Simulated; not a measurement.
ScZn3: results and run times by method

The system is a crystal of composition ScZn3. A relaxation of cell and atoms at the r²SCAN level (8 atoms, 9×9×10 k mesh) finished in 4.7 min, on 1 thread of an Arm Neoverse V2. Every run below took under five minutes.

Starting cell: 8 atoms, space group P6_3/mmc, edges of 5.866, 5.866 and 4.333 Å, angles of 90°, 90° and 120°, 16.14 Å³ per atom. Relaxations of cell and atoms, run with an electronic-structure code. Settings: a 9×9×10 k mesh; no spin polarisation.

Method      Basis        Relaxed volume (Å³/atom)  Gap (eV)  Wall time  Hardware
PBE-D3(BJ)  PAW, 420 eV  15.74                     none      3.3 min    1 thread, Arm Neoverse V1
r²SCAN      PAW, 500 eV  16.07                     none      4.7 min    1 thread, Arm Neoverse V2

No cost ratio is given, since the runs differ in hardware and settings.

The r²SCAN run was launched with:
    dft run input.yaml --threads 1 --pin off --max-ram 2560MiB --backend cpu --events-out ev --progress --plain --runs-dir out

Each time is the wall time of a single run on a host shared with other jobs, which makes it rough. The program was a development build of December 2026, and later builds may differ in speed. The results hold for the settings shown, and need not be converged.
